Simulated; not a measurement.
# PbSiO4 at 2 levels of theory: results, times and hardware

The system is a crystal of composition PbSiO4. A relaxation of cell and atoms at the r²SCAN level (12 atoms, 6×6×4 k mesh) needed 3.9 min, on 2 threads of an Intel Xeon Platinum 8488C (Sapphire Rapids).

Starting cell: 12 atoms, space group I-4, edges of 5.564, 5.564 and 6.990 Å, angles of 90°, 18.03 Å³ per atom. Relaxation of cell and atoms, run with an electronic-structure code. Settings: plane waves to 500 eV with PAW; a 6×6×4 k mesh; no spin polarisation. r²SCAN took 3.9 min on 2 threads of an Intel Xeon Platinum 8488C (Sapphire Rapids). Result: relaxed volume 17.88 Å³/atom, gap 2.34 eV.

Starting cell: 12 atoms, space group P222_1, edges of 5.634, 5.634 and 7.457 Å, angles of 90°, 19.72 Å³ per atom. Relaxation of cell and atoms, computed with an electronic-structure code. Settings: plane waves to 420 eV with PAW; a 6×6×4 k mesh; no spin polarisation. PBE took 8.7 min on 2 threads of an Arm Neoverse V1. Result: relaxed volume 18.93 Å³/atom, gap 1.45 eV.

The r²SCAN run was launched with `dft run input.yaml --threads 2 --pin off --max-ram 5120MiB --backend cpu --events-out ev --progress --plain --runs-dir out`.

Times are wall-clock times, each measured once on a host shared with other jobs, which makes it rough. The program was a development build of December 2026, and later builds may differ in speed. Gaps are read on the k mesh, which can miss the band edges. The results hold for the settings shown, and need not be converged.
